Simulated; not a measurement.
C9H15NO at 2 levels of theory: results, times and hardware

C9H15NO has 26 atoms, and is taken here as neutral and with spin multiplicity 3, which need not be its ground state. A run at the PBE0-D4/def2-TZVP level (431 basis functions) finished in 62 s, on 4 threads of an Arm Neoverse V1. Every run below took under five minutes.

Neighbour distances include: C–O 1.44 Å, C–N 1.37 to 1.46 Å, C–C 1.37 to 1.53 Å, O–H 0.98 Å. Single points, computed with an electronic-structure code. Settings: def2-TZVP (431 functions); unrestricted; no search from other starts. Hardware for each run: 4 threads of an Arm Neoverse V1.

Method   Energy (hartree)  Wall time  Notes
PBE-D4   −481.42215        20 s       started from an earlier run
PBE0-D4  −481.46649        62 s

No ratio is drawn from the two times, since the runs differ in settings.

The PBE0-D4 run was launched with:
    dft run in.yaml --threads 4 --pin off --events-out ev --progress --plain --max-ram 6963MiB

Each time is the wall time of a single run on a host shared with other jobs, which makes it rough. The program was a development build of December 2026, and later builds may differ in speed. The results hold for the settings shown, and need not be converged.
